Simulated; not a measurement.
# The cost of calculations on C2H7NO2Si

C2H7NO2Si (SMILES CN(C=O)[SiH2]O) has 13 atoms, and is taken here as neutral and with spin multiplicity 1. A run at the r²SCAN-D4/def2-SVP level (123 basis functions) needed 2.6 s, on 2 threads of an Intel Xeon at 2.7 GHz.

Neighbour distances include: Si–O 1.63 Å, Si–N 1.77 Å, C–O 1.21 Å, C–N 1.33 to 1.44 Å. Single points, run with an electronic-structure code. Hardware for each run: 2 threads of an Intel Xeon at 2.7 GHz.

| Method | Basis | Energy (hartree) | Wall time | Notes |
| --- | --- | --- | --- | --- |
| r²SCAN-D4 | def2-SVP (123 functions) | −574.69649 | 2.6 s | no search from other starts |
| HF | STO-3G (41 functions) | −565.91827 | 0.49 s |  |

No cost ratio is given, since the runs differ in settings.

The r²SCAN-D4/def2-SVP run was launched with `dft run input.yaml --threads 2 --pin off --max-ram 4350MiB --events-out events.jsonl --progress --plain --runs-dir runs`.

Each time is the wall time of a single run on a shared host, where other jobs can slow it. The times of the program are those of a development build of December 2026. Unless noted, its times include a search for a lower state from other starts. Results belong to these settings; their convergence is not shown here.
